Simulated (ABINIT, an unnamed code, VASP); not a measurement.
# Timings for LiI: PBE, G₀W₀+BSE@LDA and more

The system is a crystal of composition LiI. A run at the G₀W₀+BSE@LDA level (2 atoms, 5×5×5 k mesh) took 2.6 min in VASP, with 1 MPI rank on an Intel Xeon 6975P-C (Granite Rapids).

Cell: 2 atoms, space group Fm-3m, edges of 4.243 Å, angles of 60°, 27.00 Å³ per atom. Single points, run with VASP 6.6.1. Settings: no spin polarisation.

| Method | Basis | k mesh | Gap (eV) | Lowest direct exciton (eV) | Pressure (GPa) | Wall time | Hardware | Notes |
| --- | --- | --- | --- | --- | --- | --- | --- | --- |
| PBE | PAW (I_GW, Li_GW), 450 eV | 4×4×4 | 4.27 | – | 0.4 | 3.9 s | 1 MPI rank, Intel Xeon 6975P-C (Granite Rapids) |  |
| r²SCAN | PAW (I, Li_sv), 720 eV | 7×7×7 | 5.17 | – | 0.0 | 72 s | 1 MPI rank, AMD EPYC 9R14 (Zen 4) |  |
| B3LYP5 | PAW (I, Li_sv), 650 eV | 4×4×4 | 5.84 | – | 1.3 | 14 min | 1 MPI rank, Intel Xeon Platinum 8375C (Ice Lake) | symmetry off; also fields on a grid |
| evGW₀@LDA | PAW (I_GW, Li_GW), 300 eV | 4×4×4 | 6.32 | – | – | 2.0 min | 4 MPI ranks, Intel Xeon Platinum 8488C (Sapphire Rapids) | 252 bands; screening to 160 eV; 4 iterations; PRECFOCK = Fast |
| evGW₀@PBE | PAW (I_GW, Li_GW), 300 eV | 4×4×4 | 6.43 | – | – | 2.2 min | 4 MPI ranks, Intel Xeon Platinum 8488C (Sapphire Rapids) | 252 bands; screening to 160 eV; 4 iterations; PRECFOCK = Fast |
| evGW₀@PBEsol | PAW (I_GW, Li_GW), 300 eV | 4×4×4 | 6.36 | – | – | 2.4 min | 4 MPI ranks, Intel Xeon Platinum 8488C (Sapphire Rapids) | 252 bands; screening to 160 eV; 4 iterations; PRECFOCK = Fast |
| G₀W₀+BSE@LDA | PAW (I_GW, Li_GW), 450 eV | 5×5×5 | 5.91 | 5.33 | – | 2.6 min | 1 MPI rank, Intel Xeon 6975P-C (Granite Rapids) | 98 bands; screening to 120 eV; BSE over 3 filled and 4 empty bands; PRECFOCK = Fast in GW |

No ratio to PBE is drawn for the higher levels, since the runs differ in hardware or settings. The 6.32 eV of evGW₀@LDA is a quasiparticle gap; its starting point has 4.06 eV. The exciton of G₀W₀+BSE@LDA is to be compared with that run's direct quasiparticle gap of 5.91 eV. The times of r²SCAN and B3LYP5 include a first step with PBE, which took 10 s and 14 s. Of the 2.6 min for G₀W₀+BSE@LDA, the GW step itself took 1.7 min and the BSE step took 28 s. A busy host probably lengthened the run of G₀W₀+BSE@LDA.

The starting cell is the same as above. Relaxations of cell and atoms, computed with the unnamed code. Settings: no spin polarisation. Hardware for each run: 2 threads of an Arm Neoverse V1.

| Method | Basis | k mesh | Relaxed volume (Å³/atom) | Gap (eV) | Notes |
| --- | --- | --- | --- | --- | --- |
| PBE-D4 | PAW, 420 eV | 8×8×8 | 25.74 | 4.37 |  |
| r²SCAN-D4 | PAW, 500 eV | 8×8×8 | 26.79 | 5.01 | also fields on a grid |
| HSE06 | PAW, 420 eV | 5×5×5 | 26.86 | 5.34 | also fields on a grid |

No ratio to PBE-D4 is drawn for r²SCAN-D4 or HSE06, since the runs differ in settings.

Another cell: 2 atoms, space group Fm-3m, edges of 4.298 Å, angles of 60°, 28.08 Å³ per atom. Single point, computed with VASP 6.6.1. Settings: plane waves to 350 eV with PAW (I_GW, Li_GW); a 3×3×3 k mesh; no spin polarisation. RPA@PBE (response to 200 eV, extrapolated; PRECFOCK = Fast) took 2.8 min with 1 MPI rank on an AMD EPYC 9R45 (Zen 5). Result: correlation energy −5.453 eV/atom.

Of the 2.8 min for RPA@PBE, the RPA step itself took 2.5 min.

Cell: 2 atoms, space group Fm-3m, edges of 4.243 Å, angles of 60°, 27.00 Å³ per atom. Single points, run with ABINIT 10.8.3 (patched build). Settings: a 6×6×6 k mesh; no spin polarisation.

| Method | Basis | Gap (eV) | Notes |
| --- | --- | --- | --- |
| PBE | PseudoDojo NC SR PBE v0.4.1 standard, 816 eV | 4.29 |  |
| G₀W₀@LDA | HGH LDA, 381 eV | 5.85 | 147 bands; screening to 212 eV; contour deformation |
| G₀W₀@PBEsol | PseudoDojo NC SR PBEsol v0.4.1 standard, 898 eV | 6.01 | 147 bands; screening to 212 eV; Godby-Needs plasmon pole |

No ratio to PBE is drawn for G₀W₀@LDA or G₀W₀@PBEsol, since the runs differ in hardware or settings. The 5.85 eV of G₀W₀@LDA is a quasiparticle gap; its starting point has 4.08 eV.

Each step of the G₀W₀+BSE@LDA run was launched with `mpirun -np 1 vasp_std > vasp.out`.

Each time is the wall time of a single run on a shared host, where other jobs can slow it. Gaps are read on the k mesh, which can miss the band edges. Results belong to these settings; their convergence is not shown here.
